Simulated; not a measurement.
# How long does r²SCAN take for CH4OSiTe?

CH4OSiTe (SMILES O=[SiH]C[TeH]) has 8 atoms, and is taken here as neutral and with spin multiplicity 1. A run at the r²SCAN-D4/def2-SVP level (92 basis functions) took 1.4 s, on 1 thread of an Intel Xeon 6975P-C (Granite Rapids).

Neighbour distances include: C–Te 2.18 Å, Si–O 1.51 Å, Si–C 1.88 Å, Te–H 1.65 Å. Single points, computed with an electronic-structure code. Hardware for each run: 1 thread of an Intel Xeon 6975P-C (Granite Rapids).

| Method | Basis | Energy (hartree) | Wall time | Notes |
| --- | --- | --- | --- | --- |
| r²SCAN-D4 | def2-SVP (92 functions) | −673.06169 | 1.4 s | no search from other starts; core potential |
| HF | STO-3G (50 functions) | −6946.22838 | 0.42 s |  |

No cost ratio is given, since the runs differ in settings.

The r²SCAN-D4/def2-SVP run was launched with `dft run input.yaml --threads 1 --pin off --max-ram 2610MiB --events-out events.jsonl --progress --plain --runs-dir runs`.

Times are wall-clock times, each measured once on a host shared with other jobs, which makes it rough. The times of the program are those of a development build of December 2026. Unless noted, its times include a search for a lower state from other starts. The results hold for the settings shown, and need not be converged.
